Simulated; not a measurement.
# How long does PBE0 take for Ge2SiH6?

Ge2SiH6 has 9 atoms, and is taken here as neutral and with spin multiplicity 1. A geometry optimisation at the PBE0-D4/def2-TZVP level (169 basis functions) finished in 43 s, on 4 threads of an Intel Xeon at 2.8 GHz. Every run below took under a minute.

Neighbour distances: Ge–Si 2.35 to 2.52 Å, Ge–H 1.56 to 1.65 Å, Si–H 1.47 Å. Single points, computed with an electronic-structure code. Each one ran with 2 threads of an Intel Xeon 6975P-C (Granite Rapids).
- r²SCAN-D4 (def2-SVP, 112 functions; no search from other starts): 1.2 s; energy −4446.37739 hartree, HOMO–LUMO gap 2.86 eV
- HF (STO-3G, 51 functions): 0.24 s; energy −4392.43888 hartree

No ratio is drawn from the two times, since the runs differ in settings.

Neighbour distances at the start: Ge–Si 2.35 to 2.52 Å, Ge–H 1.56 to 1.64 Å, Si–H 1.47 Å. Geometry optimisations, run with an electronic-structure code.
- PBE0 (def2-SVP, 112 functions): 12 s on one NVIDIA H100 GPU and 1 thread of an AMD EPYC 7R13 (Zen 3); energy −4445.81192 hartree, dipole 0.03 D
- PBE0-D4 (def2-TZVP, 169 functions): 43 s on 4 threads of an Intel Xeon at 2.8 GHz; energy −4446.44339 hartree, dipole 0.08 D

No cost ratio is given, since the runs differ in hardware and settings.

The PBE0-D4/def2-TZVP run was launched with `dft run in.yaml --threads 4 --pin off --events-out ev --progress --plain --max-ram 10444MiB`.

Each time is the wall time of a single run on a shared host, where other jobs can slow it. Other jobs may have used the GPU too. The program was a development build of December 2026, and later builds may differ in speed. Unless noted, its times include a search for a lower state from other starts. Results belong to these settings; their convergence is not shown here.
